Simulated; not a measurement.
# What r²SCAN and PBE0 cost for GaNH3Cl3

GaNH3Cl3 has 8 atoms, and is taken here with a charge of +1 and with spin multiplicity 2. A run at the PBE0/def2-TZVPD level (256 basis functions) took 73 s, on 2 threads of an Arm Neoverse V2.

Neighbour distances: Ga–Cl 2.16 Å, Ga–N 2.07 Å, N–H 1.02 Å. Single point, computed with an electronic-structure code. Settings: def2-TZVPD (256 functions); unrestricted. PBE0 took 73 s on 2 threads of an Arm Neoverse V2. Result: energy −3361.13927 hartree.

Neighbour distances: Ga–Cl 2.16 Å, Ga–N 2.07 Å, N–H 1.02 Å. Single point with forces, run with an electronic-structure code. Settings: def2-SVP (115 functions); unrestricted. r²SCAN-D4 took 49 s on 1 thread of an Arm Neoverse V2. Result: energy −3361.01720 hartree.

The PBE0/def2-TZVPD run was launched with `dft run input.yaml --threads 2 --pin off --max-ram 5220MiB --events-out events.jsonl --progress --plain --runs-dir runs`.

Each time is the wall time of a single run on a shared host, where other jobs can slow it. The program was a development build of December 2026, and later builds may differ in speed. Unless noted, its times include a search for a lower state from other starts. The results hold for the settings shown, and need not be converged.
